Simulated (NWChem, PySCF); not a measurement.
# C3H3N2: results and run times by method

C3H3N2 (SMILES c1cn[n-]c1) has 8 atoms, and is taken here with a charge of −1 and with spin multiplicity 1. An NMR calculation at the PBE0/pcSseg-1 level (100 basis functions) finished in 9.6 s in PySCF, on 1 thread of an Arm Neoverse N1.

Neighbour distances: N–N 1.34 Å, C–N 1.34 Å, C–C 1.40 Å, C–H 1.09 to 1.10 Å. NMR calculations, computed with PySCF 2.14.0 (with in-house routines). Settings: density fitting. Hardware for each run: 1 thread of an Arm Neoverse N1.

| Method | Basis | Mean C shielding (ppm) | Mean H shielding (ppm) | HOMO–LUMO gap (eV) | Wall time | Notes |
| --- | --- | --- | --- | --- | --- | --- |
| PBE | pcSseg-2 (222 functions) | 57.2 | 24.32 | 4.00 | 37 s |  |
| PBE0 | pcSseg-1 (100 functions) | 62.5 | 24.75 | 7.43 | 9.6 s | also field gradients |

No cost ratio is given, since the runs differ in settings.

Another geometry was used too. Neighbour distances: N–N 1.34 Å, C–N 1.33 Å, C–C 1.39 Å, C–H 1.08 to 1.09 Å. Single points with forces, computed with NWChem 7.3.0. Each one ran with 1 thread of an Intel Xeon Platinum 8375C (Ice Lake).

| Method | Basis | Energy (hartree) | HOMO–LUMO gap (eV) |
| --- | --- | --- | --- |
| PBE | 6-31+G* (96 functions) | −225.36292 | 3.42 |
| B3LYP | 6-31G* (76 functions) | −225.59584 | 7.93 |

The highest filled level lies above zero in at least one run, where the extra charge is then held only by the finite basis.

The B3LYP/6-31G* run was launched with `nwchem c3h3n2.nw > c3h3n2.out`.

Times are wall-clock times, each measured once on a host shared with other jobs, which makes it rough. The results hold for the settings shown, and need not be converged.
